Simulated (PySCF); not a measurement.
# What CAM-B3LYP and PBE0 cost for C5H12NP

C5H12NP has 19 atoms, and is taken here with a charge of −1 and with spin multiplicity 2. A run at the PBE0-D3(BJ)/ma-def2-SVP level (190 basis functions) took 45 s in PySCF, on 1 thread of an Arm Neoverse N1. Every run below took under a minute.

Neighbour distances include: P–N 1.58 Å, C–P 1.82 to 1.87 Å, C–C 1.53 to 1.56 Å, N–H 1.02 Å. Single points, computed with PySCF 2.14.0 (with in-house routines). Settings: ma-def2-SVP (190 functions); unrestricted; density fitting. Each one ran with 1 thread of an Arm Neoverse N1.
- CAM-B3LYP-D3(BJ): 52 s; energy −593.37955 hartree
- PBE0-D3(BJ): 45 s; energy −593.10304 hartree

The highest filled level lies above zero in at least one run, where the extra charge is then held only by the finite basis.

Each time is the wall time of a single run on a host shared with other jobs, which makes it rough. The results hold for the settings shown, and need not be converged.
